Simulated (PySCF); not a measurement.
What KT3 and PBE0 cost for C7H7FO

C7H7FO (SMILES FCOc1ccccc1) has 16 atoms, and is taken here as neutral and with spin multiplicity 1. An NMR calculation at the PBE0/pcSseg-2 level (422 basis functions) needed 2.7 min in PySCF, on 2 threads of an Intel Xeon at 2.5 GHz.

Neighbour distances: C–F 1.38 Å, C–O 1.37 Å, C–C 1.38 to 1.39 Å, C–H 1.08 to 1.10 Å. NMR calculations, run with PySCF 2.14.0 (with in-house routines). Settings: pcSseg-2 (422 functions); density fitting. Each run used 2 threads of an Intel Xeon at 2.5 GHz.

Method   Mean C shielding (ppm)  Mean H shielding (ppm)  HOMO–LUMO gap (eV)  Wall time  Notes
KT3      59.4                    24.77                   4.63                3.0 min
B97-2    54.3                    24.67                   6.20                3.1 min
PBE0     52.4                    24.50                   6.48                2.7 min    also field gradients
ωB97X-D  51.1                    24.61                   9.96                3.3 min

With matching settings and hardware, ωB97X-D took about 1.1 times as long as KT3. No ratio to KT3 is drawn for PBE0, since the runs differ in settings.

Times are wall-clock times, each measured once on a shared host, where other jobs can slow it. Results belong to these settings; their convergence is not shown here.
